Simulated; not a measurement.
# Si13H20: results and run times by method

Si13H20 has 33 atoms, and is taken here with a charge of +1 and with spin multiplicity 2. A run at the PBE0-D4/def2-TZVP level (601 basis functions) finished in 15 s, on one NVIDIA H100 GPU and 2 threads of an AMD EPYC 7R13 (Zen 3). Every run below took under a minute.

Neighbour distances: Si–Si 2.35 to 2.36 Å, Si–H 1.51 Å. Single points, run with an electronic-structure code. Settings: def2-TZVP (601 functions); unrestricted; no search from other starts; density fitting. Hardware for each run: one NVIDIA H100 GPU and 2 threads of an AMD EPYC 7R13 (Zen 3).
- PBE-D4 (started from an earlier run): 13 s; energy −3773.46978 hartree
- PBE0-D4: 15 s; energy −3773.83192 hartree
- r²SCAN0-D4 (started from an earlier run): 15 s; energy −3774.98073 hartree

No ratio to PBE-D4 is drawn for PBE0-D4 or r²SCAN0-D4, because of different settings or a start from an earlier run.

The PBE0-D4 run was launched with `dft run in.yaml --threads 2 --pin off --events-out ev --progress --plain --max-ram 32768MiB --backend cuda --devices 0, --max-vram 18GiB`.

Times are wall-clock times, each measured once on a shared host, where other jobs can slow it. Other jobs may have used the GPU too. The program was a development build of December 2026, and later builds may differ in speed. Results belong to these settings; their convergence is not shown here.
